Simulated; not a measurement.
The cost of calculations on CH2NOSn

CH2NOSn has 6 atoms, and is taken here with a charge of −1 and with spin multiplicity 1. A run at the CCSD(T)/def2-SVP level (78 basis functions) took 7.5 s, on 1 thread of an Arm Neoverse V1.

Neighbour distances: Sn–N 2.19 Å, C–O 1.20 Å, C–N 1.19 Å, Sn–H 1.80 Å. Single points, computed with an electronic-structure code. Settings: def2-SVP (78 functions); core potential. Each run used 1 thread of an Arm Neoverse V1.

Method   Energy (hartree)  Correlation energy (hartree)  Wall time  Notes
BLYP     −383.43085        –                             1.6 s
PBE      −383.33052        –                             1.4 s
r²SCAN   −383.50935        –                             3.6 s
HF       −381.60606        –                             0.85 s
B3LYP    −383.59357        –                             2.3 s
PBE0-D4  −383.33816        –                             2.4 s
ωB97M-V  −383.41130        –                             11 s
B2PLYP   −383.08379        –                             3.6 s      7 frozen orbitals
MP2      −382.18032        −0.57426                      1.2 s      7 frozen orbitals
RPA@PBE  −382.45094        −0.89571                      3.6 s      7 frozen orbitals
CCSD(T)  −382.22268        −0.61662                      7.5 s      7 frozen orbitals

On like hardware and at like settings, ωB97M-V took about 7.5 times as long as PBE, MP2 about 0.83 times and RPA@PBE about 2.6 times. A ratio under one can come from fewer iterations or a quieter host. No ratio to PBE is drawn for B2PLYP or CCSD(T), since the runs differ in settings. MP2 gives 93 % of the correlation energy of CCSD(T).

The CCSD(T) run was launched with:
    dft run job.yaml --threads 1 --pin off --max-ram 3480MiB --events-out events.jsonl --progress --plain --runs-dir runs

Each time is the wall time of a single run on a shared host, where other jobs can slow it. The program was a development build of December 2026, and later builds may differ in speed. Unless noted, its times include a search for a lower state from other starts. The results hold for the settings shown, and need not be converged.
